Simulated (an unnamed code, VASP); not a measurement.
# How long does PBE0 take for TiP2S6?

The system is a crystal of composition TiP2S6. A run at the PBE0 level (18 atoms, 2×2×2 k mesh) took 14 min in VASP, on one NVIDIA H100 GPU and 4 MPI ranks on an AMD EPYC 7R13 (Zen 3).

Cell: 18 atoms, space group Fdd2, edges of 11.991, 11.303 and 6.897 Å, angles of 78.3°, 67.4° and 34.3°, 26.33 Å³ per atom. Single points with forces and stress, computed with VASP 6.6.1. Settings: no spin polarisation.

| Method | Basis | k mesh | Gap (eV) | Pressure (GPa) | Largest force (eV/Å) | Wall time | Hardware | Notes |
| --- | --- | --- | --- | --- | --- | --- | --- | --- |
| r²SCAN | PAW (P, S, Ti_sv), 550 eV | 4×4×4 | 1.71 | −0.4 | 0.127 | 68 min | 1 MPI rank, Intel Xeon (Emerald Rapids) | also fields on a grid |
| PBE0 | PAW (P, S, Ti_sv), 400 eV | 2×2×2 | 3.22 | −1.2 | 0.345 | 14 min | 1 × NVIDIA H100 + 4 MPI ranks, AMD EPYC 7R13 (Zen 3) | PRECFOCK = Fast |

No cost ratio is given, since the runs differ in hardware and settings. The times of r²SCAN and PBE0 include a first step with PBE, which took 18 min and 2.4 min. A busy host probably lengthened the run of PBE0.

Starting cell: 18 atoms, space group Fdd2, edges of 12.055, 11.392 and 6.575 Å, angles of 79.4°, 68.2° and 32.4°, 24.13 Å³ per atom. Relaxation of cell and atoms, run with the unnamed code. Settings: plane waves to 500 eV with PAW (an earlier set); a 4×4×4 k mesh; no spin polarisation; r²SCAN. Result: relaxed volume 26.33 Å³/atom, gap 1.68 eV.

Each step of the PBE0 run was launched with `mpirun -np 4 vasp_std > vasp.out`.

Times are wall-clock times, each measured once on a shared host, where other jobs can slow it. Other jobs may have used the GPU too. Gaps are read on the k mesh, which can miss the band edges. Results belong to these settings; their convergence is not shown here.
